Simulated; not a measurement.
# The cost of calculations on CH2FSi

CH2FSi (SMILES FC=[SiH-]) has 5 atoms, and is taken here with a charge of −1 and with spin multiplicity 1. A run at the CCSD(T)/def2-TZVPPD level (159 basis functions) finished in 8.0 s, on 2 threads of an Intel Xeon 6975P-C (Granite Rapids).

Neighbour distances: Si–C 1.76 Å, C–F 1.40 Å, Si–H 1.55 Å, C–H 1.09 Å. Single points, computed with an electronic-structure code. Settings: def2-TZVPPD (159 functions). Each one ran with 2 threads of an Intel Xeon 6975P-C (Granite Rapids).

| Method | Energy (hartree) | Correlation energy (hartree) | HOMO–LUMO gap (eV) | Wall time | Notes |
| --- | --- | --- | --- | --- | --- |
| PBE-D4 | −428.38283 | – | – | 0.65 s |  |
| r²SCAN-D4 | −428.57657 | – | – | 1.1 s |  |
| B3LYP-D4 | −428.70110 | – | – | 1.0 s |  |
| PBE0-D4 | −428.40402 | – | 4.79 | 0.85 s |  |
| ωB97M-V | −428.60545 | – | – | 2.5 s |  |
| CCSD(T) | −427.98809 | −0.59555 | – | 8.0 s | 7 frozen orbitals |

On like hardware and at like settings, ωB97M-V took about 2.2 times as long as r²SCAN-D4, and CCSD(T) about 7.0 times. No ratio to r²SCAN-D4 is drawn for PBE0-D4, because of a very short run.

The CCSD(T) run was launched with `dft run in.yaml --threads 2 --pin off --events-out ev --progress --plain --max-ram 4352MiB`.

Each time is the wall time of a single run on a shared host, where other jobs can slow it. The program was a development build of December 2026, and later builds may differ in speed. Unless noted, its times include a search for a lower state from other starts. Results belong to these settings; their convergence is not shown here.
